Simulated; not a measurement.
# The cost of calculations on SiAsH6

SiAsH6 has 8 atoms, and is taken here as neutral and with spin multiplicity 2. A run at the CCSD(T)/def2-TZVPP level (174 basis functions) took 1.8 min, on 4 threads of an Arm Neoverse V1.

Neighbour distances: As–H 1.52 to 1.57 Å, Si–H 1.49 Å. No bond of normal length joins AsH3 and SiH3, which come within 2.25 Å. The geometry comes from a search for a transition state. Single points, computed with an electronic-structure code. Settings: unrestricted. Each run used 4 threads of an Arm Neoverse V1.

| Method | Basis | Energy (hartree) | Correlation energy (hartree) | Wall time | Notes |
| --- | --- | --- | --- | --- | --- |
| LDA | def2-TZVPP (174 functions) | −2524.37749 | – | 1.7 s |  |
| PBE-D4 | def2-TZVPP (174 functions) | −2528.40179 | – | 2.4 s |  |
| B97M-V | def2-TZVPP (174 functions) | −2528.41003 | – | 9.5 s |  |
| r²SCAN-D4 | def2-TZVPP (174 functions) | −2528.85996 | – | 5.5 s |  |
| HF | STO-3G (33 functions) | −2498.27177 | – | 0.15 s |  |
| B3LYP-D4 | def2-TZVPP (174 functions) | −2528.98057 | – | 3.8 s |  |
| PBE0-D4 | def2-TZVPP (174 functions) | −2528.49918 | – | 4.1 s |  |
| ωB97M-V | def2-TZVPP (174 functions) | −2528.71729 | – | 13 s |  |
| PBE-QIDH | def2-TZVPP (174 functions) | −2528.08350 | – | 4.7 s | 14 frozen orbitals |
| MP2 | def2-QZVPP (339 functions) | −2527.31510 | −0.70483 | 19 s | 14 frozen orbitals |
| RPA@PBE | def2-TZVPP (174 functions) | −2527.26587 | −0.75503 | 4.9 s | 14 frozen orbitals |
| CCSD(T) | def2-TZVPP (174 functions) | −2527.02652 | −0.47101 | 1.8 min | 14 frozen orbitals |

No ratio to PBE-D4/def2-TZVPP is drawn for the higher levels, because of different settings or searches for a lower state.

The CCSD(T)/def2-TZVPP run was launched with `dft run in.yaml --threads 4 --pin off --events-out ev --progress --plain --max-ram 9574MiB`.

Times are wall-clock times, each measured once on a shared host, where other jobs can slow it. The program was a development build of December 2026, and later builds may differ in speed. Unless noted, its times include a search for a lower state from other starts. The results hold for the settings shown, and need not be converged.
